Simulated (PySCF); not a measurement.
C3H2F6O2: results and run times by method

C3H2F6O2 (SMILES OC(O)(C(F)(F)F)C(F)(F)F) has 13 atoms, and is taken here as neutral and with spin multiplicity 1. An NMR calculation at the PBE0/pcSseg-2 level (424 basis functions) needed 47 s in PySCF, on 2 threads of an AMD EPYC 9R45 (Zen 5). Every run below took under a minute.

Neighbour distances: C–F 1.32 to 1.34 Å, C–O 1.38 Å, C–C 1.55 Å, O–H 0.96 Å. NMR calculations, computed with PySCF 2.14.0 (with in-house routines). Settings: pcSseg-2 (424 functions); density fitting. Hardware for each run: 2 threads of an AMD EPYC 9R45 (Zen 5).

Method   Mean C shielding (ppm)  Mean H shielding (ppm)  HOMO–LUMO gap (eV)  Wall time  Notes
KT3      62.8                    29.09                   7.18                53 s
B97-2    64.6                    28.91                   9.56                44 s
PBE0     64.2                    28.81                   9.84                47 s       also field gradients
ωB97X-D  64.0                    28.85                   13.59               58 s

On like hardware and at like settings, ωB97X-D took about 1.1 times as long as KT3. No ratio to KT3 is drawn for PBE0, since the runs differ in settings.

Each time is the wall time of a single run on a shared host, where other jobs can slow it. Results belong to these settings; their convergence is not shown here.
